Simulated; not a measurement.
# The cost of calculations on CH2CuLiOSi

CH2CuLiOSi has 7 atoms, and is taken here as neutral and with spin multiplicity 1. A run at the r²SCAN-D4/def2-SVP level (96 basis functions) finished in 6.3 s, on 1 thread of an Intel Xeon at 2.5 GHz (Skylake/Cascade Lake). Every run below took under a minute.

Neighbour distances include: Cu–Si 2.32 Å, Li–Cu 2.43 Å, Si–O 1.52 Å, Si–C 1.83 Å. Single points, run with an electronic-structure code. Each one ran with 1 thread of an Intel Xeon at 2.5 GHz (Skylake/Cascade Lake).

| Method | Basis | Energy (hartree) | Wall time | Notes |
| --- | --- | --- | --- | --- |
| r²SCAN-D4 | def2-SVP (96 functions) | −2051.54165 | 6.3 s | no search from other starts |
| HF | STO-3G (44 functions) | −2025.53686 | 11 s |  |

No ratio is drawn from the two times, since the runs differ in settings.

The r²SCAN-D4/def2-SVP run was launched with `dft run input.yaml --threads 1 --pin off --max-ram 2610MiB --events-out events.jsonl --progress --plain --runs-dir runs`.

Each time is the wall time of a single run on a host shared with other jobs, which makes it rough. The program was a development build of December 2026, and later builds may differ in speed. Unless noted, its times include a search for a lower state from other starts. Results belong to these settings; their convergence is not shown here.
